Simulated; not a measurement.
Timings for Ti5H14O17: PBE and PBE0

Ti5H14O17 has 36 atoms, and is taken here as neutral and with spin multiplicity 3, which need not be its ground state. A run at the PBE0-D4/def2-TZVP level (836 basis functions) finished in 37 s, on one NVIDIA H100 GPU and 2 threads of an AMD EPYC 7R13 (Zen 3). Every run below took under a minute.

Neighbour distances: Ti–Ti 3.11 to 3.86 Å, Ti–O 1.76 to 2.57 Å, Ti–H 2.32 Å, O–H 0.97 to 1.01 Å. Single points, computed with an electronic-structure code. Settings: def2-TZVP (836 functions); unrestricted; no search from other starts; density fitting. Hardware for each run: one NVIDIA H100 GPU and 2 threads of an AMD EPYC 7R13 (Zen 3).

Method   Energy (hartree)  Wall time  Notes
PBE-D4   −5533.93216       14 s       started from an earlier run
PBE0-D4  −5533.84144       37 s

No cost ratio is given, since the runs differ in settings.

The PBE0-D4 run was launched with:
    dft run in.yaml --threads 2 --pin off --events-out ev --progress --plain --max-ram 22528MiB --backend cuda --devices 0, --max-vram 18GiB

Each time is the wall time of a single run on a shared host, where other jobs can slow it. Other jobs may have used the GPU too. The times of the program are those of a development build of December 2026. The results hold for the settings shown, and need not be converged.
